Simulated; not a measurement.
Sc2GaBiO2 at 2 levels of theory: results, times and hardware

The system is a crystal of composition Sc2GaBiO2. A run at the r²SCAN level (6 atoms, 8×8×4 k mesh) took 82 s, on 1 thread of an Intel Xeon at 2.5 GHz (Skylake/Cascade Lake). Every run below took under five minutes.

Cell: 6 atoms, space group P4mm, edges of 3.814, 3.814 and 7.181 Å, angles of 90°, 17.41 Å³ per atom. Single points with forces and stress, run with an electronic-structure code. Settings: an 8×8×4 k mesh; no spin polarisation. Hardware for each run: 1 thread of an Intel Xeon at 2.5 GHz (Skylake/Cascade Lake).

Method  Basis        Gap (eV)  Pressure (GPa)  Largest force (eV/Å)  Wall time  Notes
PBE     PAW, 420 eV  none      0.0             0.003                 3.3 min    also bands on a path, DOS, Bader charges, populations and fields on a grid
r²SCAN  PAW, 500 eV  none      −2.0            0.217                 82 s

No cost ratio is given, since the runs differ in settings.

The r²SCAN run was launched with:
    dft run input.yaml --threads 1 --pin off --max-ram 2560MiB --backend cpu --events-out ev --progress --plain --runs-dir out

Each time is the wall time of a single run on a host shared with other jobs, which makes it rough. The times of the program are those of a development build of December 2026. Results belong to these settings; their convergence is not shown here.
